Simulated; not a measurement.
# Timings for Cd3PI3: PBE, HSE06 and more

The system is a crystal of composition Cd3PI3. A run at the HSE06 level (7 atoms, 2×4×2 k mesh) took 2.5 min, on 4 threads of an Arm Neoverse V2. Every run below took under five minutes.

Cell: 7 atoms, space group Pm, edges of 7.382, 4.470 and 7.783 Å, angles of 90°, 90.1° and 90°, 36.69 Å³ per atom. Single points with forces, stress and bands on a path, run with an electronic-structure code. Settings: no spin polarisation. Each run used 4 threads of an Arm Neoverse V2.

| Method | Basis | k mesh | Gap (eV) | Pressure (GPa) | Largest force (eV/Å) | Wall time | Notes |
| --- | --- | --- | --- | --- | --- | --- | --- |
| PBE | PAW, 420 eV | 4×6×4 | 1.39 | 0.9 | 0.079 | 34 s | also fields on a grid |
| r²SCAN | PAW, 500 eV | 4×6×4 | 1.82 | 0.0 | 0.003 | 37 s |  |
| HSE06 | PAW, 420 eV | 2×4×2 | 2.26 | 0.3 | 0.051 | 2.5 min | also fields on a grid |
| PBE0 | PAW, 420 eV | 2×4×2 | 2.92 | 0.2 | 0.060 | 2.6 min |  |

No ratio to PBE is drawn for r²SCAN, HSE06 or PBE0, since the runs differ in settings.

Starting cell: 7 atoms, space group Pm, edges of 7.482, 4.508 and 7.908 Å, angles of 90°, 90.1° and 90°, 38.10 Å³ per atom. Relaxation of cell and atoms, computed with an electronic-structure code. Settings: plane waves to 500 eV with PAW; a 4×6×4 k mesh; no spin polarisation. r²SCAN took 2.5 min on 4 threads of an Arm Neoverse V2. Result: relaxed volume 36.69 Å³/atom, gap 1.82 eV.

The HSE06 run was launched with `dft run input.yaml --threads 4 --pin off --max-ram 5529MiB --backend cpu --events-out ev --progress --plain --runs-dir out`.

Times are wall-clock times, each measured once on a shared host, where other jobs can slow it. The program was a development build of December 2026, and later builds may differ in speed. Gaps are read on the k mesh, which can miss the band edges. The results hold for the settings shown, and need not be converged.
